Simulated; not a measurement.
# Cu2H3: results and run times by method

Cu2H3 has 5 atoms, and is taken here with a charge of −1 and with spin multiplicity 3, which need not be its ground state. A run at the PBE0-D4/def2-TZVPD level (123 basis functions) took 4.6 s, on 4 threads of an Arm Neoverse V2. Every run below took under ten seconds.

Neighbour distances: Cu–Cu 2.36 Å, Cu–H 1.51 to 1.65 Å. Single points, run with an electronic-structure code. Settings: def2-TZVPD (123 functions); unrestricted; no search from other starts. Hardware for each run: 4 threads of an Arm Neoverse V2.

| Method | Energy (hartree) | Wall time | Notes |
| --- | --- | --- | --- |
| PBE-D4 | −3282.31233 | 2.4 s | started from an earlier run |
| r²SCAN-D4 | −3282.77402 | 4.2 s | started from an earlier run |
| PBE0-D4 | −3282.28512 | 4.6 s |  |

No ratio to PBE-D4 is drawn for r²SCAN-D4 or PBE0-D4, because of different settings or a start from an earlier run. The highest filled level lies above zero in at least one run, where the extra charge is then held only by the finite basis.

The PBE0-D4 run was launched with `dft run in.yaml --threads 4 --pin off --events-out ev --progress --plain --max-ram 3916MiB`.

Each time is the wall time of a single run on a host shared with other jobs, which makes it rough. The program was a development build of December 2026, and later builds may differ in speed. The results hold for the settings shown, and need not be converged.
